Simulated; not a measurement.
# How long does PBE0 take for C2H3BO?

C2H3BO (SMILES OC1B=C1) has 7 atoms, and is taken here as neutral and with spin multiplicity 1. A geometry optimisation at the PBE0-D4/6-31G level (42 basis functions) took 22 s, on 1 thread of an Arm Neoverse V1. Every run below took under a minute.

Neighbour distances at the start include: C–O 1.38 Å, C–C 1.67 Å, B–C 1.36 to 1.50 Å, O–H 0.97 Å. Geometry optimisations, run with an electronic-structure code. Each run used 1 thread of an Arm Neoverse V1.
- B3LYP-D4 (STO-3G, 23 functions): 17 s; energy −175.63058 hartree, dipole 1.66 D
- PBE0-D4 (6-31G, 42 functions): 22 s; energy −177.68311 hartree, dipole 1.27 D

No ratio is drawn from the two times, since the runs differ in settings.

The PBE0-D4/6-31G run was launched with `dft run input.yaml --threads 1 --pin off --max-ram 2048MiB --backend cpu --events-out ev --progress --plain --runs-dir out`.

Each time is the wall time of a single run on a host shared with other jobs, which makes it rough. The times of the program are those of a development build of December 2026. Unless noted, its times include a search for a lower state from other starts. Results belong to these settings; their convergence is not shown here.
